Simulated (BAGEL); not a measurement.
# The cost of calculations on C3H4NO

C3H4NO has 9 atoms, and is taken here with a charge of +1 and with spin multiplicity 1. A run at the B3LYP/cc-pVDZ level (90 basis functions) took 13 s in BAGEL, on 1 thread of an Arm Neoverse V2. Every run below took under a minute.

Neighbour distances include: C–O 1.20 Å, C–N 1.35 to 1.37 Å, C–C 1.30 Å, N–H 1.01 Å. Single points, computed with BAGEL 1.2.2. Settings: cc-pVDZ (90 functions); density fitting with qzvpp-jkfit. Each one ran with 1 thread of an Arm Neoverse V2.

| Method | Energy (hartree) | HOMO–LUMO gap (eV) | Wall time |
| --- | --- | --- | --- |
| HF | −244.89289 | 11.62 | 1.6 s |
| B3LYP | −246.32505 | 3.30 | 13 s |
| PBE0 | −246.04239 | 3.77 | 12 s |

No ratio to HF is drawn for B3LYP or PBE0, because of a very short run.

The B3LYP run was launched with `BAGEL_NUM_THREADS=1 BAGEL input.json > input.out`.

Times are wall-clock times, each measured once on a host shared with other jobs, which makes it rough. The results hold for the settings shown, and need not be converged.
